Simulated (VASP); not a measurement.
# How long does r²SCAN take for Y3W?

The system is a crystal of composition Y3W. A relaxation of cell and atoms at the r²SCAN level (4 atoms, 4×4×4 k mesh) finished in 7.0 min in VASP, with 1 MPI rank on an Intel Xeon 6975P-C (Granite Rapids). Every run below took under ten minutes.

Starting cell: 4 atoms, space group Pm-3m, edges of 4.546 Å, angles of 90°, 23.49 Å³ per atom. Relaxations of cell and atoms, run with VASP 6.6.1. Settings: a 4×4×4 k mesh; no spin polarisation.

| Method | Basis | Relaxed volume (Å³/atom) | Gap (eV) | Wall time | Hardware |
| --- | --- | --- | --- | --- | --- |
| PBE | PAW (W_sv, Y_sv), 500 eV | 25.72 | none | 1.8 min | 1 MPI rank, Intel Xeon Platinum 8259CL (Cascade Lake) |
| r²SCAN | PAW (W_sv, Y_sv), 550 eV | 25.91 | none | 7.0 min | 1 MPI rank, Intel Xeon 6975P-C (Granite Rapids) |

No ratio is drawn from the two times, since the runs differ in hardware and settings. The time of r²SCAN includes a first relaxation with PBE, which took 3.0 min. A busy host probably lengthened the run of r²SCAN.

Each step of the r²SCAN run was launched with `mpirun -np 1 vasp_std > vasp.out`.

Each time is the wall time of a single run on a host shared with other jobs, which makes it rough. Results belong to these settings; their convergence is not shown here.
